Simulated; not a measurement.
# Timings for Si2OBrF: HF and r²SCAN

Si2OBrF (SMILES O=[Si](F)[Si]Br) has 5 atoms, and is taken here as neutral and with spin multiplicity 1. A run at the r²SCAN-D4/def2-SVP level (96 basis functions) finished in 5.7 s, on 1 thread of an AMD EPYC (Zen 3).

Neighbour distances: Si–Br 2.30 Å, Si–Si 2.29 Å, Si–F 1.62 Å, Si–O 1.51 Å. Single points, run with an electronic-structure code. Hardware for each run: 1 thread of an AMD EPYC (Zen 3).

| Method | Basis | Energy (hartree) | HOMO–LUMO gap (eV) | Wall time | Notes |
| --- | --- | --- | --- | --- | --- |
| r²SCAN-D4 | def2-SVP (96 functions) | −3327.48656 | 1.37 | 5.7 s | no search from other starts |
| HF | STO-3G (46 functions) | −3287.69537 | – | 1.2 s |  |

No cost ratio is given, since the runs differ in settings.

The r²SCAN-D4/def2-SVP run was launched with `dft run input.yaml --threads 1 --pin off --max-ram 2610MiB --events-out events.jsonl --progress --plain --runs-dir runs`.

Each time is the wall time of a single run on a host shared with other jobs, which makes it rough. The program was a development build of December 2026, and later builds may differ in speed. Unless noted, its times include a search for a lower state from other starts. The results hold for the settings shown, and need not be converged.
